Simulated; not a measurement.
# C4H4BFO at 3 levels of theory: results, times and hardware

C4H4BFO (SMILES Bc1coc(F)c1) has 11 atoms, and is taken here as neutral and with spin multiplicity 1. A run at the CCSD(T)/def2-SVP level (118 basis functions) took 34 s, on 2 threads of an Intel Xeon at 2.5 GHz (Skylake/Cascade Lake). Every run below took under a minute.

Neighbour distances include: C–F 1.32 Å, C–O 1.36 Å, C–C 1.36 to 1.46 Å, B–C 1.53 Å. Single points, computed with an electronic-structure code. Each one ran with 2 threads of an Intel Xeon at 2.5 GHz (Skylake/Cascade Lake).

| Method | Basis | Energy (hartree) | Correlation energy (hartree) | Wall time | Notes |
| --- | --- | --- | --- | --- | --- |
| MP2 | def2-TZVPP (273 functions) | −354.07114 | −1.19839 | 24 s | 7 frozen orbitals |
| CCSD(T) | def2-SVP (118 functions) | −353.49255 | −1.03217 | 34 s | 7 frozen orbitals |

No ratio is drawn from the two times, since the runs differ in settings.

Another geometry was used too. Neighbour distances include: C–F 1.33 Å, C–O 1.34 Å, C–C 1.35 to 1.44 Å, B–C 1.53 Å. Single point, computed with an electronic-structure code. Settings: def2-SVP (118 functions); no search from other starts. r²SCAN-D4 took 8.8 s on 2 threads of an Intel Xeon at 2.5 GHz (Skylake/Cascade Lake). Result: energy −354.24362 hartree, HOMO–LUMO gap 3.59 eV.

The CCSD(T)/def2-SVP run was launched with `dft run input.yaml --threads 2 --pin off --max-ram 5220MiB --events-out events.jsonl --progress --plain --runs-dir runs`.

Times are wall-clock times, each measured once on a host shared with other jobs, which makes it rough. The times of the program are those of a development build of December 2026. Unless noted, its times include a search for a lower state from other starts. The results hold for the settings shown, and need not be converged.
